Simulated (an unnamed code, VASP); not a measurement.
# Timings for Ca8F17: PBE, HSE06 and more

The system is a supercell of composition Ca8F17. A run at the HSE06 level (25 atoms, 1×1×1 shifted k mesh) needed 27 s in the unnamed code, on 8 threads of an Intel Xeon Platinum 8488C (Sapphire Rapids).

Cell: 25 atoms, edges of 7.795 Å, angles of 60°, 13.40 Å³ per atom. Single points with forces, run with the unnamed code. Settings: spin-polarised; total moment held. Hardware for each run: 8 threads of an Intel Xeon Platinum 8488C (Sapphire Rapids).

| Method | Basis | k mesh | Gap (eV) | Largest force (eV/Å) | Net moment (μB) | Wall time |
| --- | --- | --- | --- | --- | --- | --- |
| LDA | PAW (an earlier set), 420 eV | 1×1×1 shifted | 0.92 | 0.136 | 1.00 | 2.6 s |
| PBE | PAW (an earlier set), 420 eV | 2×2×2 shifted | 1.08 | 0.033 | 1.00 | 8.7 s |
| r²SCAN | PAW (an earlier set), 500 eV | 1×1×1 shifted | 1.47 | 0.187 | 1.00 | 6.3 s |
| HSE06 | PAW (an earlier set), 420 eV | 1×1×1 shifted | 2.67 | 0.490 | 1.00 | 27 s |

No ratio to PBE is drawn for r²SCAN or HSE06, since the runs differ in settings. The gap is 1.75 eV wider with HSE06 than with LDA.

Cell: 25 atoms, edges of 7.795 Å, angles of 60°, 13.40 Å³ per atom. Its atoms' positions may differ from those above. Single points with forces, stress and populations, computed with VASP 6.6.1. Settings: plane waves to 520 eV with PAW (Ca_sv, F); a 1×1×1 k mesh; spin-polarised; total moment held. Each one ran with one NVIDIA H100 GPU and 1 MPI rank on an AMD EPYC 7R13 (Zen 3).

| Method | Pressure (GPa) | Largest force (eV/Å) | Net moment (μB) | Notes |
| --- | --- | --- | --- | --- |
| PBE | 4.0 | 0.032 | 1.00 |  |
| PBE0 | 1.2 | 0.944 | 1.00 | PRECFOCK = Fast |

The HSE06 run was launched with `dft run input.yaml --threads 8 --pin off --max-ram 18841MiB --backend cpu --events-out ev --progress --plain --runs-dir out`.

Times are wall-clock times, each measured once on a shared host, where other jobs can slow it. Other jobs may have used the GPU too. The unnamed code was a development build of December 2026, and later builds may differ in speed. With spin, its times can include a search for a lower state. Gaps lie between the cell's highest filled and lowest empty level on the k mesh. The 1×1×1 mesh is coarse, and a denser one would cost more. The results hold for the settings shown, and need not be converged.
